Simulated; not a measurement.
# What LDA and CCSD(T) cost for C4H4F2

C4H4F2 (SMILES FC1C=CC1F) has 10 atoms, and is taken here as neutral and with spin multiplicity 1. A run at the CCSD(T)/def2-TZVPP level (242 basis functions) needed 1.7 min, on 4 threads of an Intel Xeon Platinum 8488C (Sapphire Rapids). Every run below took under five minutes.

Neighbour distances: C–F 1.37 Å, C–C 1.33 to 1.55 Å, C–H 1.08 to 1.09 Å. Single points, computed with an electronic-structure code. Each run used 4 threads of an Intel Xeon Platinum 8488C (Sapphire Rapids).

| Method | Basis | Energy (hartree) | Correlation energy (hartree) | HOMO–LUMO gap (eV) | Dipole (D) | Wall time | Notes |
| --- | --- | --- | --- | --- | --- | --- | --- |
| LDA | def2-TZVPP (242 functions) | −351.90306 | – | 5.48 | – | 0.95 s |  |
| BLYP-D4 | def2-TZVPP (242 functions) | −354.52874 | – | 5.52 | – | 1.4 s |  |
| B97M-V | def2-TZVPP (242 functions) | −354.53059 | – | 6.07 | – | 4.7 s |  |
| r²SCAN-D4 | def2-TZVPP (242 functions) | −354.42250 | – | 6.01 | 1.91 | 3.0 s | also forces |
| HSE06-D4 | def2-TZVPP (242 functions) | −354.21068 | – | 6.99 | – | 2.3 s |  |
| PBE0-D4 | def2-TZVPP (242 functions) | −354.22787 | – | 7.78 | – | 1.9 s |  |
| ωB97X-V | def2-TZVPP (242 functions) | −354.48871 | – | 12.40 | – | 4.7 s |  |
| PBE-QIDH | def2-TZVPP (242 functions) | −354.17083 | – | – | – | 4.2 s | 6 frozen orbitals |
| MP2 | cc-pVTZ-DK (236 functions) | −354.10544 | −1.13456 | – | – | 2.7 s | 6 frozen orbitals |
| RPA@PBE | def2-TZVPP (242 functions) | −354.45055 | −1.75925 | – | – | 3.7 s | 6 frozen orbitals |
| CCSD(T) | def2-TZVPP (242 functions) | −353.95654 | −1.20006 | – | – | 1.7 min | 6 frozen orbitals |

With matching settings and hardware, PBE-QIDH/def2-TZVPP took about 3.0 times as long as BLYP-D4/def2-TZVPP, RPA@PBE/def2-TZVPP about 2.7 times and CCSD(T)/def2-TZVPP about 74 times. No ratio to BLYP-D4/def2-TZVPP is drawn for r²SCAN-D4/def2-TZVPP or MP2/cc-pVTZ-DK, since the runs differ in settings.

The CCSD(T)/def2-TZVPP run was launched with `dft run in.yaml --threads 4 --pin off --events-out ev --progress --plain --max-ram 10444MiB`.

Times are wall-clock times, each measured once on a host shared with other jobs, which makes it rough. The times of the program are those of a development build of December 2026. Unless noted, its times include a search for a lower state from other starts. The results hold for the settings shown, and need not be converged.
